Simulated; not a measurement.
# How long does r²SCAN take for SnGeSiH2O?

SnGeSiH2O (SMILES O=[Si]=[Sn]=[GeH2]) has 6 atoms, and is taken here as neutral and with spin multiplicity 1. A run at the r²SCAN-D4/def2-SVP level (100 basis functions) needed 7.5 s, on 1 thread of an Arm Neoverse N1.

Neighbour distances: Sn–Ge 2.59 Å, Sn–Si 2.70 Å, Si–O 1.52 Å, Ge–H 1.79 to 1.80 Å. Single points, run with an electronic-structure code. Each run used 1 thread of an Arm Neoverse N1.

| Method | Basis | Energy (hartree) | HOMO–LUMO gap (eV) | Wall time | Notes |
| --- | --- | --- | --- | --- | --- |
| r²SCAN-D4 | def2-SVP (100 functions) | −2656.77088 | 1.18 | 7.5 s | no search from other starts; core potential |
| HF | STO-3G (61 functions) | −8375.44347 | – | 3.3 s |  |

No ratio is drawn from the two times, since the runs differ in settings.

The r²SCAN-D4/def2-SVP run was launched with `dft run input.yaml --threads 1 --pin off --max-ram 2610MiB --events-out events.jsonl --progress --plain --runs-dir runs`.

Times are wall-clock times, each measured once on a shared host, where other jobs can slow it. The program was a development build of December 2026, and later builds may differ in speed. Unless noted, its times include a search for a lower state from other starts. The results hold for the settings shown, and need not be converged.
